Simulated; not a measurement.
# The cost of calculations on PdPb3H4

The system is a crystal of composition PdPb3H4. A run at the r²SCAN level (8 atoms, 8×8×8 k mesh) finished in 17 s, on 1 thread of an Intel Xeon 6975P-C (Granite Rapids). Every run below took under a minute.

Starting cell: 8 atoms, space group I4/mmm, edges of 6.660 Å, angles of 137.8°, 137.8° and 61.3°, 16.50 Å³ per atom. Relaxation of cell and atoms, run with an electronic-structure code. Settings: plane waves to 420 eV with PAW; a 5×5×5 k mesh; no spin polarisation. PBE took 20 s on 1 thread of an Intel Xeon 6975P-C (Granite Rapids). Result: relaxed volume 17.70 Å³/atom, no gap.

Another cell: 8 atoms, space group I4/mmm, edges of 5.507 Å, angles of 109.7°, 109.7° and 109.1°, 16.07 Å³ per atom. Single point with forces and stress, run with an electronic-structure code. Settings: plane waves to 500 eV with PAW; an 8×8×8 k mesh; no spin polarisation. r²SCAN took 17 s on 1 thread of an Intel Xeon 6975P-C (Granite Rapids). Result: no gap, pressure −1.5 GPa, largest force 0.141 eV/Å.

The r²SCAN run was launched with `dft run input.yaml --threads 1 --pin off --max-ram 2560MiB --backend cpu --events-out ev --progress --plain --runs-dir out`.

Each time is the wall time of a single run on a shared host, where other jobs can slow it. The times of the program are those of a development build of December 2026. The results hold for the settings shown, and need not be converged.
